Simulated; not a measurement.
# The cost of calculations on HfS2

HfS2 has 3 atoms, and is taken here as neutral and with spin multiplicity 3, which need not be its ground state. A run at the CCSD(T)/def2-TZVPP level (140 basis functions) finished in 7.5 s, on 4 threads of an AMD EPYC 9R45 (Zen 5), building on an earlier run. Every run below took under ten seconds.

Neighbour distances: Hf–S 2.26 Å. Single points, run with an electronic-structure code. Settings: unrestricted; core potential; started from an earlier run. Each one ran with 4 threads of an AMD EPYC 9R45 (Zen 5).

| Method | Basis | Energy (hartree) | Correlation energy (hartree) | Wall time | Notes |
| --- | --- | --- | --- | --- | --- |
| LDA | def2-TZVP (114 functions) | −841.59726 | – | 0.35 s | no search from other starts |
| PBE-D4 | def2-TZVP (114 functions) | −844.13237 | – | 0.55 s | no search from other starts |
| B97M-V | def2-TZVP (114 functions) | −844.23671 | – | 2.0 s | no search from other starts |
| r²SCAN-D4 | def2-TZVP (114 functions) | −844.41021 | – | 1.4 s | no search from other starts |
| B3LYP-D4 | def2-TZVP (114 functions) | −844.49343 | – | 0.75 s | no search from other starts |
| HSE06-D4 | def2-TZVP (114 functions) | −844.13402 | – | 0.85 s | no search from other starts |
| PBE0-D4 | def2-TZVP (114 functions) | −844.14874 | – | 1.1 s |  |
| PBE-QIDH | def2-TZVP (114 functions) | −843.86670 | – | 1.4 s | 10 frozen orbitals; no search from other starts |
| MP2 | def2-TZVP (114 functions) | −843.16281 | −0.58375 | 0.50 s | 10 frozen orbitals; no search from other starts |
| RPA@PBE | def2-TZVP (114 functions) | −843.46815 | −0.94674 | 0.95 s | 10 frozen orbitals; no search from other starts |
| CCSD(T) | def2-TZVPP (140 functions) | −843.26593 | −0.68477 | 7.5 s | 10 frozen orbitals; no search from other starts |

No ratio to PBE-D4/def2-TZVP is drawn for the higher levels, because of different settings or a start from an earlier run.

The CCSD(T)/def2-TZVPP run was launched with `dft run in.yaml --threads 4 --pin off --events-out ev --progress --plain --max-ram 3916MiB`.

Times are wall-clock times, each measured once on a shared host, where other jobs can slow it. The program was a development build of December 2026, and later builds may differ in speed. Unless noted, its times include a search for a lower state from other starts. Results belong to these settings; their convergence is not shown here.
